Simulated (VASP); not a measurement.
# The cost of calculations on SrPbTe2

The system is a crystal of composition SrPbTe2. A run at the HSE06 level (4 atoms, 4×4×2 k mesh) finished in 21 min in VASP, with 1 MPI rank on an Intel Xeon Platinum 8375C (Ice Lake).

Cell: 4 atoms, space group P4/mmm, edges of 4.680, 4.680 and 6.649 Å, angles of 90°, 36.41 Å³ per atom. Single points with forces and stress, computed with VASP 6.6.1. Settings: plane waves to 400 eV with PAW (Pb_d, Sr_sv, Te); no spin polarisation.

| Method | k mesh | Gap (eV) | Pressure (GPa) | Wall time | Hardware |
| --- | --- | --- | --- | --- | --- |
| HSE06 | 4×4×2 | 1.56 | 0.2 | 21 min | 1 MPI rank, Intel Xeon Platinum 8375C (Ice Lake) |
| PBE0 | 4×4×4 | 2.19 | −0.4 | 23 min | 4 MPI ranks, Intel Xeon Platinum 8375C (Ice Lake) |

No cost ratio is given, since the runs differ in hardware and settings. The times of HSE06 and PBE0 include a first step with PBE, which took 20 s and 14 s.

Each step of the HSE06 run was launched with `mpirun -np 1 vasp_std > vasp.out`.

Times are wall-clock times, each measured once on a shared host, where other jobs can slow it. Gaps are read on the k mesh, which can miss the band edges. Results belong to these settings; their convergence is not shown here.
